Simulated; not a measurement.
# Timings for Al31P33: PBEsol and HSE06

The system is a supercell of composition Al31P33 with a charge of +2 per cell. A run at the HSE06 level (64 atoms, 1×1×1 shifted k mesh) needed 2.7 min, on 7 threads of an Arm Neoverse V2.

Cell: 64 atoms, edges of 10.940 Å, angles of 90°, 20.46 Å³ per atom. Single point with forces, populations and analysis of states, run with an electronic-structure code. Settings: plane waves to 420 eV with PAW; a 1×1×1 shifted k mesh; no spin polarisation; symmetry off. HSE06 took 2.7 min on 7 threads of an Arm Neoverse V2. Result: gap 2.28 eV, largest force 0.076 eV/Å.

Starting cell: 64 atoms, edges of 10.940 Å, angles of 90°, 20.46 Å³ per atom. Its atoms' positions may differ from those above. Relaxation of the atoms, run with an electronic-structure code. Further output: populations. Settings: plane waves to 420 eV with PAW; a 1×1×1 shifted k mesh; no spin polarisation; symmetry off. PBEsol took 31 s on 7 threads of an Arm Neoverse V2. Result: gap 1.42 eV.

The HSE06 run was launched with `dft run in.yaml --threads 7 --pin off --max-ram 13300MiB --runs-dir r --events-out ev --progress --plain`.

Each time is the wall time of a single run on a shared host, where other jobs can slow it. The program was a development build of December 2026, and later builds may differ in speed. Gaps lie between the cell's highest filled and lowest empty level on the k mesh. The results hold for the settings shown, and need not be converged.
